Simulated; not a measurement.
# CH3GaO2: results and run times by method

CH3GaO2 has 7 atoms, and is taken here as neutral and with spin multiplicity 1. A run at the CCSD(T)/def2-TZVPP level (183 basis functions) needed 40 s, on 2 threads of an Intel Xeon Platinum 8581C (Emerald Rapids).

Neighbour distances: Ga–O 1.82 Å, C–O 1.20 Å, O–H 0.96 Å, C–H 1.10 to 1.11 Å. No bond of normal length joins GaHO and CH2O, which come within 2.71 Å. Single points, run with an electronic-structure code. Each one ran with 2 threads of an Intel Xeon Platinum 8581C (Emerald Rapids).

| Method | Basis | Energy (hartree) | Correlation energy (hartree) | HOMO–LUMO gap (eV) | Dipole (D) | Wall time | Notes |
| --- | --- | --- | --- | --- | --- | --- | --- |
| LDA | def2-TZVPP (183 functions) | −2110.82799 | – | 2.04 | – | 0.70 s |  |
| BLYP-D4 | def2-TZVPP (183 functions) | −2115.36068 | – | 2.12 | – | 1.1 s |  |
| B97M-V | def2-TZVPP (183 functions) | −2114.88357 | – | 2.59 | – | 4.1 s |  |
| r²SCAN-D4 | def2-TZVPP (183 functions) | −2115.19129 | – | 2.60 | 4.54 | 2.2 s | also forces |
| HSE06-D4 | def2-TZVPP (183 functions) | −2114.83129 | – | 3.59 | – | 2.1 s |  |
| PBE0-D4 | def2-TZVPP (183 functions) | −2114.84090 | – | 4.38 | – | 1.6 s |  |
| r²SCANh-D4 | def2-TZVPP (183 functions) | −2115.16708 | – | 3.45 | – | 2.5 s |  |
| B2PLYP | def2-TZVPP (183 functions) | −2114.81254 | – | – | – | 3.1 s | 12 frozen orbitals |
| MP2 | def2-QZVPP (350 functions) | −2113.87679 | −1.14315 | – | – | 12 s | 12 frozen orbitals |
| RPA@PBE | def2-TZVPP (183 functions) | −2113.92854 | −1.30788 | – | – | 3.7 s | 12 frozen orbitals |
| CCSD(T) | def2-TZVPP (183 functions) | −2113.57358 | −0.88934 | – | – | 40 s | 12 frozen orbitals |

At the same numerical settings on the same kind of machine, B2PLYP/def2-TZVPP took about 2.8 times as long as BLYP-D4/def2-TZVPP, RPA@PBE/def2-TZVPP about 3.4 times and CCSD(T)/def2-TZVPP about 36 times. No ratio to BLYP-D4/def2-TZVPP is drawn for r²SCAN-D4/def2-TZVPP or MP2/def2-QZVPP, since the runs differ in settings.

The CCSD(T)/def2-TZVPP run was launched with `dft run in.yaml --threads 2 --pin off --events-out ev --progress --plain --max-ram 4352MiB`.

Times are wall-clock times, each measured once on a host shared with other jobs, which makes it rough. The times of the program are those of a development build of December 2026. Unless noted, its times include a search for a lower state from other starts. Results belong to these settings; their convergence is not shown here.
